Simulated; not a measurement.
# ThYN2: results and run times by method

The system is a crystal of composition ThYN2. A run at the HSE06 level (4 atoms, 6×6×4 k mesh) finished in 55 s, on 2 threads of an Arm Neoverse V2. Every run below took under a minute.

Cell: 4 atoms, space group P4/mmm, edges of 3.588, 3.588 and 5.029 Å, angles of 90°, 16.18 Å³ per atom. Single points with forces, stress, populations and fields on a grid, computed with an electronic-structure code. Settings: no spin polarisation. Each run used 2 threads of an Arm Neoverse V2.

| Method | Basis | k mesh | Gap (eV) | Pressure (GPa) | Wall time | Notes |
| --- | --- | --- | --- | --- | --- | --- |
| PBE | PAW, 420 eV | 10×10×8 | none | 0.0 | 26 s | also bands on a path, DOS and Bader charges |
| r²SCAN | PAW, 500 eV | 10×10×8 | none | −0.9 | 14 s |  |
| HSE06 | PAW, 420 eV | 6×6×4 | none | −2.9 | 55 s |  |

No ratio to PBE is drawn for r²SCAN or HSE06, since the runs differ in settings.

Starting cell: 4 atoms, space group P4/mmm, edges of 3.625, 3.625 and 5.065 Å, angles of 90°, 16.63 Å³ per atom. Relaxation at fixed volume, computed with an electronic-structure code. Settings: plane waves to 500 eV with PAW; a 6×6×6 k mesh; no spin polarisation. r²SCAN-D4 took 5.3 s on 4 threads of an Intel Xeon Platinum 8375C (Ice Lake). Result: no gap.

The HSE06 run was launched with `dft run input.yaml --threads 2 --pin off --max-ram 2662MiB --backend cpu --events-out ev --progress --plain --runs-dir out`.

Each time is the wall time of a single run on a host shared with other jobs, which makes it rough. The times of the program are those of a development build of December 2026. The results hold for the settings shown, and need not be converged.
